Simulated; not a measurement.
# What r²SCAN and CCSD(T) cost for CH5AlBeSn

CH5AlBeSn has 9 atoms, and is taken here as neutral and with spin multiplicity 1. A run at the CCSD(T)/def2-SVP level (92 basis functions) took 22 s, on 1 thread of an Intel Xeon at 2.5 GHz (Skylake/Cascade Lake).

Neighbour distances include: Al–Sn 2.86 Å, Be–Sn 2.51 Å, Al–C 2.00 Å, Be–Al 2.49 Å. Single points, computed with an electronic-structure code. Settings: core potential. Each one ran with 1 thread of an Intel Xeon at 2.5 GHz (Skylake/Cascade Lake).

| Method | Basis | Energy (hartree) | Correlation energy (hartree) | HOMO–LUMO gap (eV) | Dipole (D) | Wall time | Notes |
| --- | --- | --- | --- | --- | --- | --- | --- |
| PBE0 | def2-TZVPD (203 functions) | −512.41202 | – | 3.95 | 1.61 | 28 s | also forces |
| MP2 | def2-TZVPP (212 functions) | −511.33707 | −0.65562 | – | – | 23 s | 10 frozen orbitals |
| CCSD(T) | def2-SVP (92 functions) | −510.93475 | −0.40909 | – | – | 22 s | 10 frozen orbitals |

No ratio to PBE0/def2-TZVPD is drawn for MP2/def2-TZVPP or CCSD(T)/def2-SVP, since the runs differ in settings.

Another geometry was used too. Neighbour distances include: Al–Sn 2.88 Å, Be–Sn 2.44 Å, Al–C 1.99 Å, Be–Al 2.50 Å. Single point, computed with an electronic-structure code. Settings: def2-SVP (92 functions); no search from other starts; core potential. r²SCAN-D4 took 5.4 s on 1 thread of an Intel Xeon at 2.5 GHz (Skylake/Cascade Lake). Result: energy −512.45644 hartree.

The CCSD(T)/def2-SVP run was launched with `dft run input.yaml --threads 1 --pin off --max-ram 2610MiB --events-out events.jsonl --progress --plain --runs-dir runs`.

Each time is the wall time of a single run on a host shared with other jobs, which makes it rough. The program was a development build of December 2026, and later builds may differ in speed. Unless noted, its times include a search for a lower state from other starts. Results belong to these settings; their convergence is not shown here.
